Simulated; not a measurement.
What PBE and CCSD(T) cost for C5H8AlP

C5H8AlP has 15 atoms, and is taken here with a charge of +1 and with spin multiplicity 2. A run at the CCSD(T)/def2-SVP level (146 basis functions) needed 2.8 min, on 4 threads of an Intel Xeon at 2.5 GHz, building on an earlier run. Every run below took under five minutes.

Neighbour distances include: Al–P 2.51 Å, C–P 1.74 Å, C–C 1.40 to 1.41 Å, Al–H 1.61 Å. Single points, run with an electronic-structure code. Settings: unrestricted; no search from other starts. Hardware for each run: 4 threads of an Intel Xeon at 2.5 GHz.

Method   Basis                      Energy (hartree)  Correlation energy (hartree)  Wall time  Notes
PBE-D4   def2-TZVP (277 functions)  −778.31735        –                             14 s       started from an earlier run
LC-ωPBE  def2-TZVP (277 functions)  −778.48422        –                             46 s       started from an earlier run
PBE0-D4  def2-TZVP (277 functions)  −778.37470        –                             36 s
CCSD(T)  def2-SVP (146 functions)   −776.89624        −0.92170                      2.8 min    15 frozen orbitals; started from an earlier run

No ratio to PBE-D4/def2-TZVP is drawn for LC-ωPBE/def2-TZVP, PBE0-D4/def2-TZVP or CCSD(T)/def2-SVP, because of different settings or a start from an earlier run. ⟨S²⟩ of the unrestricted determinant reaches 0.95, against 0.75 for a pure spin state. The T1 diagnostic reaches 0.053, so coupled cluster is less dependable here than usual.

The CCSD(T)/def2-SVP run was launched with:
    dft run in.yaml --threads 4 --pin off --events-out ev --progress --plain --max-ram 4787MiB

Each time is the wall time of a single run on a shared host, where other jobs can slow it. The program was a development build of December 2026, and later builds may differ in speed. Results belong to these settings; their convergence is not shown here.
